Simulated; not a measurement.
# How long does r²SCAN take for GePNH5?

GePNH5 has 8 atoms, and is taken here as neutral and with spin multiplicity 2. A run at the r²SCAN-D4/def2-SVP level (89 basis functions) needed 1.5 s, on 2 threads of an Intel Xeon 6975P-C (Granite Rapids).

Neighbour distances include: Ge–P 2.33 Å, Ge–N 2.37 Å, Ge–H 1.63 Å, P–H 1.39 Å. Single points, computed with an electronic-structure code. Settings: unrestricted. Hardware for each run: 2 threads of an Intel Xeon 6975P-C (Granite Rapids).
- r²SCAN-D4 (def2-SVP, 89 functions; no search from other starts): 1.5 s; energy −2475.60233 hartree
- HF (STO-3G, 37 functions): 0.30 s; energy −2445.22960 hartree

No ratio is drawn from the two times, since the runs differ in settings.

The r²SCAN-D4/def2-SVP run was launched with `dft run input.yaml --threads 2 --pin off --max-ram 4350MiB --events-out events.jsonl --progress --plain --runs-dir runs`.

Each time is the wall time of a single run on a shared host, where other jobs can slow it. The times of the program are those of a development build of December 2026. Unless noted, its times include a search for a lower state from other starts. The results hold for the settings shown, and need not be converged.
